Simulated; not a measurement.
# The cost of calculations on AlSnNH6O

AlSnNH6O (SMILES [NH2][SnH2][AlH][OH]) has 10 atoms, and is taken here as neutral and with spin multiplicity 1. A run at the CCSD(T)/def2-TZVPP level (238 basis functions) needed 2.7 min, on 4 threads of an Arm Neoverse V1.

Neighbour distances include: Al–Sn 2.65 Å, Sn–N 2.04 Å, Al–O 1.70 Å, Sn–H 1.71 to 1.73 Å. Single points, run with an electronic-structure code. Settings: core potential. Hardware for each run: 4 threads of an Arm Neoverse V1.

| Method | Basis | Energy (hartree) | Correlation energy (hartree) | HOMO–LUMO gap (eV) | Dipole (D) | Wall time | Notes |
| --- | --- | --- | --- | --- | --- | --- | --- |
| LDA | def2-TZVPP (238 functions) | −588.01208 | – | 3.25 | – | 1.2 s |  |
| BLYP-D4 | def2-TZVPP (238 functions) | −590.35775 | – | 3.32 | – | 1.9 s |  |
| B97M-V | def2-TZVPP (238 functions) | −590.34577 | – | 3.81 | – | 8.5 s |  |
| r²SCAN-D4 | def2-TZVPP (238 functions) | −590.41678 | – | 3.83 | 1.83 | 4.5 s | also forces |
| CAM-B3LYP-D4 | def2-TZVPP (238 functions) | −590.37867 | – | 7.76 | – | 3.3 s |  |
| HSE06-D4 | def2-TZVPP (238 functions) | −590.16451 | – | 4.67 | – | 3.2 s |  |
| PBE0-D4 | def2-TZVPP (238 functions) | −590.17937 | – | 5.44 | – | 2.9 s |  |
| PBE-QIDH | def2-TZVPP (238 functions) | −589.87405 | – | – | – | 5.5 s | 11 frozen orbitals |
| MP2 | def2-QZVPP (446 functions) | −589.33658 | −1.12784 | – | – | 17 s | 11 frozen orbitals |
| RPA@PBE | def2-TZVPP (238 functions) | −589.49881 | −1.36486 | – | – | 6.5 s | 11 frozen orbitals |
| CCSD(T) | def2-TZVPP (238 functions) | −589.11979 | −0.92677 | – | – | 2.7 min | 11 frozen orbitals |

At the same numerical settings on the same kind of machine, PBE-QIDH/def2-TZVPP took about 4.6 times as long as LDA/def2-TZVPP, RPA@PBE/def2-TZVPP about 5.4 times and CCSD(T)/def2-TZVPP about 140 times. No ratio to LDA/def2-TZVPP is drawn for r²SCAN-D4/def2-TZVPP or MP2/def2-QZVPP, since the runs differ in settings.

The CCSD(T)/def2-TZVPP run was launched with `dft run in.yaml --threads 4 --pin off --events-out ev --progress --plain --max-ram 10444MiB`.

Each time is the wall time of a single run on a shared host, where other jobs can slow it. The times of the program are those of a development build of December 2026. Unless noted, its times include a search for a lower state from other starts. Results belong to these settings; their convergence is not shown here.
